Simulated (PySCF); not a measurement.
# The cost of calculations on C2H5BF2O

C2H5BF2O (SMILES CBOC(F)F) has 11 atoms, and is taken here as neutral and with spin multiplicity 1. An NMR calculation at the PBE0/pcSseg-1 level (127 basis functions) took 21 s in PySCF, on 1 thread of an Intel Xeon at 2.5 GHz. Every run below took under five minutes.

Neighbour distances include: C–F 1.34 Å, C–O 1.36 Å, B–O 1.38 Å, B–C 1.56 Å. NMR calculations, computed with PySCF 2.14.0 (with in-house routines). Settings: density fitting. Each one ran with 1 thread of an Intel Xeon at 2.5 GHz.

| Method | Basis | Mean C shielding (ppm) | Mean H shielding (ppm) | HOMO–LUMO gap (eV) | Wall time | Notes |
| --- | --- | --- | --- | --- | --- | --- |
| PBE0 | pcSseg-1 (127 functions) | 123.1 | 28.28 | 8.57 | 21 s | continuum solvent, water |
| WP04 | pcSseg-2 (286 functions) | 107.6 | 28.92 | 7.83 | 84 s |  |

No ratio is drawn from the two times, since the runs differ in settings.

Times are wall-clock times, each measured once on a host shared with other jobs, which makes it rough. Results belong to these settings; their convergence is not shown here.
